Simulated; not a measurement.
# C2H5BF at 2 levels of theory: results, times and hardware

C2H5BF (SMILES C=[B-](C)F) has 9 atoms, and is taken here with a charge of −1 and with spin multiplicity 3, which need not be its ground state. A run at the PBE0/def2-TZVPD level (196 basis functions) took 13 s, on 2 threads of an Arm Neoverse V2. Every run below took under a minute.

Neighbour distances: B–F 1.43 Å, B–C 1.45 to 1.61 Å, C–H 1.10 to 1.11 Å. Single point, run with an electronic-structure code. Settings: def2-TZVPD (196 functions); unrestricted. PBE0 took 13 s on 2 threads of an Arm Neoverse V2. Result: energy −203.74137 hartree.

Another geometry was used too. Neighbour distances: B–F 1.44 Å, B–C 1.43 to 1.63 Å, C–H 1.09 to 1.10 Å. Single point, run with an electronic-structure code. Settings: def2-SVPD (123 functions); unrestricted; no search from other starts. r²SCAN-D4 took 3.9 s on 2 threads of an Arm Neoverse V2. Result: energy −203.60987 hartree.

The PBE0/def2-TZVPD run was launched with `dft run input.yaml --threads 2 --pin off --max-ram 4350MiB --events-out events.jsonl --progress --plain --runs-dir runs`.

Each time is the wall time of a single run on a host shared with other jobs, which makes it rough. The times of the program are those of a development build of December 2026. Unless noted, its times include a search for a lower state from other starts. Results belong to these settings; their convergence is not shown here.
